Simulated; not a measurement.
The cost of calculations on C2H7N

The system is C2H7N in a periodic box. A run at the HSE06-D3(BJ) level (10 atoms, 1×1×1 k mesh) needed 8.3 s, on one NVIDIA H100 GPU and 2 threads of an AMD EPYC 7R13 (Zen 3). Every run below took under ten seconds.

Cell: 10 atoms, edges of 14.427, 14.927 and 15.427 Å, angles of 90°. Single points, computed with an electronic-structure code. Settings: a 1×1×1 k mesh; no spin polarisation. Each one ran with one NVIDIA H100 GPU and 2 threads of an AMD EPYC 7R13 (Zen 3).

Method        Basis        Gap (eV)  Largest force (eV/Å)  Wall time  Notes
LDA           PAW, 420 eV  4.49      0.735                 3.8 s      also forces
PBE           PAW, 420 eV  4.43      0.014                 4.9 s      also forces
r²SCAN        PAW, 500 eV  5.17      0.340                 9.8 s      also forces
HSE06-D3(BJ)  PAW, 420 eV  5.62      –                     8.3 s

No ratio to PBE is drawn for r²SCAN or HSE06-D3(BJ), since the runs differ in settings. The gap is 1.19 eV wider with HSE06-D3(BJ) than with PBE.

Times are wall-clock times, each measured once on a shared host, where other jobs can slow it. Other jobs may have used the GPU too. The times of the program are those of a development build of December 2026. Gaps lie between the cell's highest filled and lowest empty level on the k mesh. Results belong to these settings; their convergence is not shown here.
